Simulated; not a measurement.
How long does r²SCAN take for C3HAlNa?

C3HAlNa (SMILES [CH]=C=[C]1[Na-][Al+]1) has 6 atoms, and is taken here as neutral and with spin multiplicity 2. A run at the r²SCAN-D4/def2-SVP level (80 basis functions) finished in 4.2 s, on 1 thread of an Intel Xeon 6975P-C (Granite Rapids).

Neighbour distances include: Na–Al 2.89 Å, Al–C 1.87 Å, Na–C 2.35 Å, C–C 1.23 to 1.34 Å. Single points, computed with an electronic-structure code. Settings: unrestricted. Each run used 1 thread of an Intel Xeon 6975P-C (Granite Rapids).

Method     Basis                    Energy (hartree)  Wall time  Notes
r²SCAN-D4  def2-SVP (80 functions)  −519.15556        4.2 s      no search from other starts
HF         STO-3G (34 functions)    −511.42394        0.46 s

No cost ratio is given, since the runs differ in settings. ⟨S²⟩ of the unrestricted determinant reaches 1.13, against 0.75 for a pure spin state.

The r²SCAN-D4/def2-SVP run was launched with:
    dft run input.yaml --threads 1 --pin off --max-ram 2610MiB --events-out events.jsonl --progress --plain --runs-dir runs

Times are wall-clock times, each measured once on a host shared with other jobs, which makes it rough. The times of the program are those of a development build of December 2026. Unless noted, its times include a search for a lower state from other starts. The results hold for the settings shown, and need not be converged.
